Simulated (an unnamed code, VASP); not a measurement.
# PBEsol and r²SCAN for BeLu2Se4

The system is a crystal of composition BeLu2Se4. A relaxation of cell and atoms at the r²SCAN+rVV10 level (7 atoms, 6×6×6 k mesh) finished in 3.0 min in the unnamed code, on 4 threads of an Arm Neoverse V1.

Starting cell: 7 atoms, space group I-4, edges of 7.186 Å, angles of 133.6°, 133.6° and 67.7°, 27.29 Å³ per atom. Relaxation of cell and atoms, computed with the unnamed code. Further output: fields on a grid. Settings: plane waves to 500 eV with PAW; a 6×6×6 k mesh; no spin polarisation. r²SCAN+rVV10 took 3.0 min on 4 threads of an Arm Neoverse V1. Result: relaxed volume 27.72 Å³/atom, gap 2.44 eV.

The cell is the same as at the start above. Single point with forces and stress, run with VASP 6.6.1. Settings: plane waves to 600 eV with PAW (Be, Lu, Se); a 6×6×6 k mesh; no spin polarisation; PBEsol. Result: gap 2.02 eV, pressure 0.3 GPa, largest force 0.029 eV/Å.

The r²SCAN+rVV10 run was launched with `dft run input.yaml --threads 4 --pin off --max-ram 4608MiB --backend cpu --events-out ev --progress --plain --runs-dir out`.

Each time is the wall time of a single run on a host shared with other jobs, which makes it rough. The times of the unnamed code are those of a development build of December 2026. Gaps are read on the k mesh, which can miss the band edges. The results hold for the settings shown, and need not be converged.
